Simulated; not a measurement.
Timings for CH6BGaS: r²SCAN, CCSD(T) and more

CH6BGaS (SMILES C[BH2-][Ga+][SH]) has 10 atoms, and is taken here as neutral and with spin multiplicity 1. A run at the CCSD(T)/def2-SVP level (108 basis functions) finished in 17 s, on 2 threads of an Arm Neoverse N1.

Neighbour distances include: Ga–S 2.27 Å, Ga–B 2.15 Å, B–C 1.58 Å, S–H 1.36 Å. Single points, run with an electronic-structure code. Hardware for each run: 2 threads of an Arm Neoverse N1.

Method   Basis                       Energy (hartree)  Correlation energy (hartree)  Wall time  Notes
MP2      def2-TZVPP (236 functions)  −2387.56688       −0.69716                      11 s       16 frozen orbitals
CCSD(T)  def2-SVP (108 functions)    −2387.06089       −0.64972                      17 s       16 frozen orbitals

No ratio is drawn from the two times, since the runs differ in settings.

Another geometry was used too. Neighbour distances include: Ga–S 2.34 Å, Ga–B 2.41 Å, B–C 1.60 Å, S–H 1.33 Å. Single point, computed with an electronic-structure code. Settings: def2-SVP (108 functions); no search from other starts. r²SCAN-D4 took 3.6 s on 2 threads of an Arm Neoverse N1. Result: energy −2389.12207 hartree.

The CCSD(T)/def2-SVP run was launched with:
    dft run input.yaml --threads 2 --pin off --max-ram 4350MiB --events-out events.jsonl --progress --plain --runs-dir runs

Times are wall-clock times, each measured once on a shared host, where other jobs can slow it. The times of the program are those of a development build of December 2026. Unless noted, its times include a search for a lower state from other starts. Results belong to these settings; their convergence is not shown here.
